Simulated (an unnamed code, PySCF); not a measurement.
# Timings for C2H6O2S: PBE, CCSD(T) and more

C2H6O2S (SMILES CS(C)(=O)=O) has 11 atoms, and is taken here as neutral and with spin multiplicity 1. A run at the CCSD(T)/def2-TZVPP level (250 basis functions) needed 2.9 min in the unnamed code, on 4 threads of an Arm Neoverse V1.

Neighbour distances: S–O 1.44 Å, C–S 1.77 Å, C–H 1.09 Å. Single points, computed with the unnamed code. Each one ran with 4 threads of an Arm Neoverse V1.

| Method | Basis | Energy (hartree) | Correlation energy (hartree) | HOMO–LUMO gap (eV) | Dipole (D) | Wall time | Notes |
| --- | --- | --- | --- | --- | --- | --- | --- |
| LDA | def2-TZVPP (250 functions) | −625.38375 | – | 6.98 | – | 1.2 s |  |
| BLYP-D4 | def2-TZVPP (250 functions) | −628.50869 | – | 6.87 | – | 2.0 s |  |
| B97M-V | def2-TZVPP (250 functions) | −628.42091 | – | 7.57 | – | 8.0 s |  |
| r²SCAN-D4 | def2-TZVPP (250 functions) | −628.42458 | – | 7.95 | 4.36 | 4.5 s | also forces |
| CAM-B3LYP-D4 | def2-TZVPP (250 functions) | −628.48515 | – | 11.44 | – | 3.2 s |  |
| HSE06-D4 | def2-TZVPP (250 functions) | −628.15794 | – | 8.48 | – | 3.1 s |  |
| PBE0-D4 | def2-TZVPP (250 functions) | −628.17724 | – | 9.26 | – | 2.8 s |  |
| B2PLYP | def2-TZVPP (250 functions) | −628.26351 | – | – | – | 5.0 s | 9 frozen orbitals |
| MP2 | def2-QZVPP (478 functions) | −627.69097 | −1.09657 | – | – | 22 s | 9 frozen orbitals |
| RPA@PBE | def2-TZVPP (250 functions) | −628.11247 | −1.61356 | – | – | 4.9 s | 9 frozen orbitals |
| CCSD(T) | def2-TZVPP (250 functions) | −627.65629 | −1.08682 | – | – | 2.9 min | 9 frozen orbitals |

On like hardware and at like settings, B2PLYP/def2-TZVPP took about 4.0 times as long as LDA/def2-TZVPP, RPA@PBE/def2-TZVPP about 3.9 times and CCSD(T)/def2-TZVPP about 140 times. No ratio to LDA/def2-TZVPP is drawn for r²SCAN-D4/def2-TZVPP or MP2/def2-QZVPP, since the runs differ in settings.

Another geometry was used too. Neighbour distances: S–O 1.46 Å, C–S 1.79 Å, C–H 1.10 Å. Single points, run with PySCF 2.14.0 (with in-house routines). Settings: def2-TZVP (197 functions); density fitting. Each run used 1 thread of an AMD EPYC 7B13 (Zen 3).

| Method | Energy (hartree) | HOMO–LUMO gap (eV) | Dipole (D) |
| --- | --- | --- | --- |
| OPBE | −628.43733 | 7.03 | 4.20 |
| M06-L | −628.52324 | 7.79 | 4.30 |
| HF | −626.56146 | 15.26 | 5.14 |
| PBE0-D3(BJ) | −628.17382 | 9.16 | 4.55 |

Neighbour distances at the start: S–O 1.48 Å, C–S 1.82 Å, C–H 1.11 Å. Geometry optimisations, run with the unnamed code. Each one ran with 4 threads of an Intel Xeon at 2.5 GHz (Skylake/Cascade Lake).

| Method | Basis | Energy (hartree) | Dipole (D) | Wall time |
| --- | --- | --- | --- | --- |
| PBE-D4 | def2-SVP (104 functions) | −627.67414 | 4.18 | 8.9 s |
| r²SCAN-D4 | def2-TZVPP (250 functions) | −628.42475 | 4.38 | 69 s |
| B3LYP-D4 | def2-TZVPP (250 functions) | −628.59457 | 4.49 | 70 s |

No ratio to PBE-D4/def2-SVP is drawn for r²SCAN-D4/def2-TZVPP or B3LYP-D4/def2-TZVPP, since the runs differ in settings.

The CCSD(T)/def2-TZVPP run was launched with `dft run in.yaml --threads 4 --pin off --events-out ev --progress --plain --max-ram 10444MiB`.

Times are wall-clock times, each measured once on a shared host, where other jobs can slow it. The unnamed code was a development build of December 2026, and later builds may differ in speed. Unless noted, its times include a search for a lower state from other starts. The results hold for the settings shown, and need not be converged.
